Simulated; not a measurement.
# What HF and r²SCAN cost for CH5AlMgSn

CH5AlMgSn has 9 atoms, and is taken here as neutral and with spin multiplicity 1. A run at the r²SCAN-D4/def2-SVP level (101 basis functions) took 2.2 s, on 2 threads of an Arm Neoverse V1. Every run below took under ten seconds.

Neighbour distances include: Al–Sn 2.94 Å, Mg–Sn 2.74 Å, Sn–C 2.23 Å, Mg–Al 2.71 Å. Single points, computed with an electronic-structure code. Each one ran with 2 threads of an Arm Neoverse V1.

| Method | Basis | Energy (hartree) | Wall time | Notes |
| --- | --- | --- | --- | --- |
| r²SCAN-D4 | def2-SVP (101 functions) | −697.68088 | 2.2 s | no search from other starts; core potential |
| HF | STO-3G (55 functions) | −6439.63638 | 0.52 s |  |

No cost ratio is given, since the runs differ in settings.

The r²SCAN-D4/def2-SVP run was launched with `dft run input.yaml --threads 2 --pin off --max-ram 4350MiB --events-out events.jsonl --progress --plain --runs-dir runs`.

Times are wall-clock times, each measured once on a host shared with other jobs, which makes it rough. The program was a development build of December 2026, and later builds may differ in speed. Unless noted, its times include a search for a lower state from other starts. Results belong to these settings; their convergence is not shown here.
